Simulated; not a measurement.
# Timings for MoTl2Cl6: PBE, r²SCAN and more

The system is a crystal of composition MoTl2Cl6. A relaxation of cell and atoms at the r²SCAN level (9 atoms, 8×8×8 k mesh) took 7.4 min, on 1 thread of an Arm Neoverse V1.

Starting cell: 9 atoms, space group Fm-3m, edges of 6.970 Å, angles of 60°, 26.60 Å³ per atom. Relaxations of cell and atoms, run with an electronic-structure code. Further output: populations. Settings: an 8×8×8 k mesh; spin-polarised.

| Method | Basis | Relaxed volume (Å³/atom) | Gap (eV) | Net moment (μB) | Wall time | Hardware |
| --- | --- | --- | --- | --- | --- | --- |
| PBE | PAW, 420 eV | 28.58 | none | 2.00 | 9.0 min | 1 thread, Intel Xeon at 2.5 GHz (Skylake/Cascade Lake) |
| PBEsol | PAW, 420 eV | 25.40 | none | 2.00 | 5.1 min | 1 thread, Arm Neoverse V1 |
| r²SCAN | PAW, 500 eV | 26.72 | none | 2.00 | 7.4 min | 1 thread, Arm Neoverse V1 |

No ratio to PBE is drawn for r²SCAN, since the runs differ in hardware and settings.

The r²SCAN run was launched with `dft run input.yaml --threads 1 --pin off --max-ram 2560MiB --backend cpu --events-out ev --progress --plain --runs-dir out`.

Each time is the wall time of a single run on a shared host, where other jobs can slow it. The times of the program are those of a development build of December 2026. With spin, its times can include a search for a lower state. Some runs may not have reached the lowest state. The results hold for the settings shown, and need not be converged.
